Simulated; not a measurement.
# How long does CCSD(T) take for LiAl3?

LiAl3 has 4 atoms, and is taken here as neutral and with spin multiplicity 1. A run at the CCSD(T)/def2-TZVPP level (145 basis functions) finished in 4.8 s, on 4 threads of an Arm Neoverse V2, building on an earlier run. Every run below took under ten seconds.

Neighbour distances: Al–Al 2.51 Å, Li–Al 2.82 to 2.85 Å. Single points, run with an electronic-structure code. Hardware for each run: 4 threads of an Arm Neoverse V2.

| Method | Basis | Energy (hartree) | Correlation energy (hartree) | HOMO–LUMO gap (eV) | Wall time | Notes |
| --- | --- | --- | --- | --- | --- | --- |
| LDA | def2-TZVP (125 functions) | −731.52497 | – | 0.61 | 0.50 s | no search from other starts; started from an earlier run |
| revPBE-D4 | def2-TZVP (125 functions) | −734.64247 | – | 0.62 | 0.85 s | no search from other starts; started from an earlier run |
| B97M-V | def2-TZVP (125 functions) | −734.63044 | – | 0.76 | 3.0 s | no search from other starts; started from an earlier run |
| r²SCAN-D4 | def2-TZVP (125 functions) | −734.69407 | – | 0.72 | 1.9 s | no search from other starts; started from an earlier run |
| HF | STO-3G (32 functions) | −724.20292 | – | 5.47 | 0.10 s | no search from other starts |
| B3LYP-D4 | def2-TZVP (125 functions) | −734.84859 | – | 1.64 | 1.1 s | no search from other starts; started from an earlier run |
| PBE0-D4 | def2-TZVP (125 functions) | −734.42709 | – | 1.83 | 1.3 s | started from an earlier run |
| ωB97X-V | def2-TZVP (125 functions) | −734.62314 | – | 5.22 | 2.9 s | no search from other starts; started from an earlier run |
| MP2 | def2-TZVP (125 functions) | −733.40360 | −0.26428 | – | 0.75 s | 15 frozen orbitals; no search from other starts; started from an earlier run |
| RPA@PBE | def2-TZVP (125 functions) | −733.59807 | −0.49337 | – | 2.5 s | 15 frozen orbitals; no search from other starts; started from an earlier run |
| CCSD(T) | def2-TZVPP (145 functions) | −733.45635 | −0.31685 | – | 4.8 s | 15 frozen orbitals; no search from other starts; started from an earlier run |

No ratio to LDA/def2-TZVP is drawn for the higher levels, because of different settings or a start from an earlier run.

The CCSD(T)/def2-TZVPP run was launched with `dft run in.yaml --threads 4 --pin off --events-out ev --progress --plain --max-ram 3916MiB`.

Each time is the wall time of a single run on a host shared with other jobs, which makes it rough. The program was a development build of December 2026, and later builds may differ in speed. Unless noted, its times include a search for a lower state from other starts. The results hold for the settings shown, and need not be converged.
